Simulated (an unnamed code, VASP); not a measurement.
What HSE06 cost for Cd3ZnTe4

The system is an interface cell of composition Cd3ZnTe4. A run at the HSE06 level (8 atoms, 4×3×2 k mesh) finished in 64 s in the unnamed code, on 7 threads of an Arm Neoverse V2.

Cell: 8 atoms, edges of 4.589, 6.489 and 8.904 Å, angles of 90°. Single points with forces, populations and analysis of states, computed with the unnamed code. Settings: a 4×3×2 k mesh; no spin polarisation. Each one ran with 7 threads of an Arm Neoverse V2.

Method  Basis        Gap (eV)  Largest force (eV/Å)  Wall time
r²SCAN  PAW, 500 eV  1.18      0.066                 7.4 s
HSE06   PAW, 420 eV  1.56      0.051                 64 s

No ratio is drawn from the two times, since the runs differ in settings.

The cell is the same as above. Single points with forces and stress, computed with VASP 6.6.1. Settings: no spin polarisation. Each run used 1 MPI rank on an Intel Xeon.

Method  Basis                     k mesh  Gap (eV)  Largest force (eV/Å)
PBEsol  PAW (Cd, Te, Zn), 400 eV  6×4×3   0.57      0.013
r²SCAN  PAW (Cd, Te, Zn), 440 eV  4×3×2   1.17      0.077

The HSE06 run was launched with:
    dft run in.yaml --threads 7 --pin off --max-ram 13300MiB --runs-dir r --events-out ev --progress --plain

Each time is the wall time of a single run on a shared host, where other jobs can slow it. The times of the unnamed code are those of a development build of December 2026. Gaps lie between the cell's highest filled and lowest empty level on the k mesh. The results hold for the settings shown, and need not be converged.
